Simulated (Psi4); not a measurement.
# SiNH4O: results and run times by method

SiNH4O has 7 atoms, and is taken here with a charge of +1 and with spin multiplicity 1. A run at the MP3/def2-SVPD level (99 basis functions) finished in 13 s in Psi4, on 1 thread of an Intel Xeon Platinum 8259CL (Cascade Lake).

Neighbour distances: Si–N 1.76 Å, N–O 1.28 Å, Si–H 1.46 Å, N–H 1.02 Å. Single points, run with Psi4 1.11. Settings: def2-SVPD (99 functions).

| Method | Energy (hartree) | Correlation energy (hartree) | HOMO–LUMO gap (eV) | Wall time | Hardware | Notes |
| --- | --- | --- | --- | --- | --- | --- |
| PBE | −420.99473 | – | 1.29 | 18 s | 1 thread, Intel Xeon Platinum 8488C (Sapphire Rapids) |  |
| revPBE | −421.19463 | – | 1.33 | 17 s | 1 thread, Intel Xeon Platinum 8488C (Sapphire Rapids) |  |
| TPSS | −421.33757 | – | 1.63 | 43 s | 1 thread, Intel Xeon Platinum 8488C (Sapphire Rapids) |  |
| ωB97M-V | −421.20398 | – | 8.83 | 85 s | 1 thread, Intel Xeon Platinum 8488C (Sapphire Rapids) |  |
| DSD-PBEP86 | −420.74778 | – | – | 23 s | 1 thread, Intel Xeon Platinum 8259CL (Cascade Lake) | 7 frozen orbitals; density fitting for correlation |
| MP3 | −420.47418 | −0.49377 | – | 13 s | 1 thread, Intel Xeon Platinum 8259CL (Cascade Lake) | 7 frozen orbitals |

With matching settings and hardware, TPSS took about 2.3 times as long as PBE, and ωB97M-V about 4.6 times. No ratio to PBE is drawn for DSD-PBEP86 or MP3, since the runs differ in hardware and settings.

The MP3 run was launched with `psi4 -i h4nosi.inp -o h4nosi.out -n 1`.

Times are wall-clock times, each measured once on a shared host, where other jobs can slow it. Results belong to these settings; their convergence is not shown here.
